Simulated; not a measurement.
# What PBE and PBE0 cost for NaHCl

NaHCl has 3 atoms, and is taken here as neutral and with spin multiplicity 2. A run at the PBE0-D4/def2-SVPD level (53 basis functions) finished in 2.5 s, on 1 thread of an Arm Neoverse V1. Every run below took under a minute.

Neighbour distances: Na–H 1.85 Å. No bond of normal length joins NaH and Cl, which come within 2.20 Å. Single point with forces, run with an electronic-structure code. Settings: def2-SVPD (53 functions); unrestricted. PBE0-D4 took 2.5 s on 1 thread of an Arm Neoverse V1. Result: energy −622.59207 hartree, dipole 10.87 D.

Another geometry was used too. Neighbour distances: Na–H 2.15 Å. No bond of normal length joins NaH and Cl, which come within 4.54 Å. Single point with forces, computed with an electronic-structure code. Settings: def2-TZVPD (90 functions); unrestricted. PBE-D4 took 16 s on 1 thread of an Arm Neoverse V2. Result: energy −622.72437 hartree, dipole 5.83 D.

The PBE0-D4/def2-SVPD run was launched with `dft run input.yaml --threads 1 --pin off --max-ram 2560MiB --backend cpu --events-out ev --progress --plain --runs-dir out`.

Each time is the wall time of a single run on a shared host, where other jobs can slow it. The times of the program are those of a development build of December 2026. Unless noted, its times include a search for a lower state from other starts. Results belong to these settings; their convergence is not shown here.
